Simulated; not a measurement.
# The cost of calculations on KSi2H2

KSi2H2 has 5 atoms, and is taken here with a charge of +1 and with spin multiplicity 1. A run at the CCSD(T)/def2-TZVPP level (145 basis functions) finished in 17 s, on 1 thread of an Arm Neoverse V2. Every run below took under a minute.

Neighbour distances: K–Si 3.46 Å, Si–Si 2.21 Å, Si–H 1.66 to 1.73 Å. Single points, run with an electronic-structure code. Hardware for each run: 1 thread of an Arm Neoverse V2.

| Method | Basis | Energy (hartree) | Correlation energy (hartree) | HOMO–LUMO gap (eV) | Wall time | Notes |
| --- | --- | --- | --- | --- | --- | --- |
| PBE0 | def2-TZVPD (140 functions) | −1179.46402 | – | 4.28 | 5.4 s | also forces |
| CCSD(T) | def2-TZVPP (145 functions) | −1178.40145 | −0.43774 | – | 17 s | 15 frozen orbitals |

No cost ratio is given, since the runs differ in settings.

The CCSD(T)/def2-TZVPP run was launched with `dft run input.yaml --threads 1 --pin off --max-ram 2610MiB --events-out events.jsonl --progress --plain --runs-dir runs`.

Times are wall-clock times, each measured once on a host shared with other jobs, which makes it rough. The times of the program are those of a development build of December 2026. Unless noted, its times include a search for a lower state from other starts. Results belong to these settings; their convergence is not shown here.
